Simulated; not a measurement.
# How long does PBE0 take for GeSiH3Cl2F?

GeSiH3Cl2F (SMILES F[Si](Cl)(Cl)[GeH3]) has 8 atoms, and is taken here as neutral and with spin multiplicity 3, which need not be its ground state. A run at the PBE0/def2-TZVPD level (256 basis functions) needed 92 s, on 2 threads of an Intel Xeon Platinum 8259CL (Cascade Lake).

Neighbour distances: Ge–Si 2.36 Å, Si–Cl 2.05 Å, Si–F 1.62 Å, Ge–H 1.54 Å. Single point, computed with an electronic-structure code. Settings: def2-TZVPD (256 functions); unrestricted. PBE0 took 92 s on 2 threads of an Intel Xeon Platinum 8259CL (Cascade Lake). Result: energy −3387.79835 hartree.

Another geometry was used too. Neighbour distances: Ge–Si 2.32 Å, Si–Cl 2.00 Å, Si–F 1.61 Å, Ge–H 1.49 Å. Single point, run with an electronic-structure code. Settings: def2-SVP (115 functions); unrestricted; no search from other starts. r²SCAN-D4 took 5.7 s on 2 threads of an Intel Xeon Platinum 8259CL (Cascade Lake). Result: energy −3387.62614 hartree.

The PBE0/def2-TZVPD run was launched with `dft run input.yaml --threads 2 --pin off --max-ram 4350MiB --events-out events.jsonl --progress --plain --runs-dir runs`.

Times are wall-clock times, each measured once on a host shared with other jobs, which makes it rough. The times of the program are those of a development build of December 2026. Unless noted, its times include a search for a lower state from other starts. The results hold for the settings shown, and need not be converged.
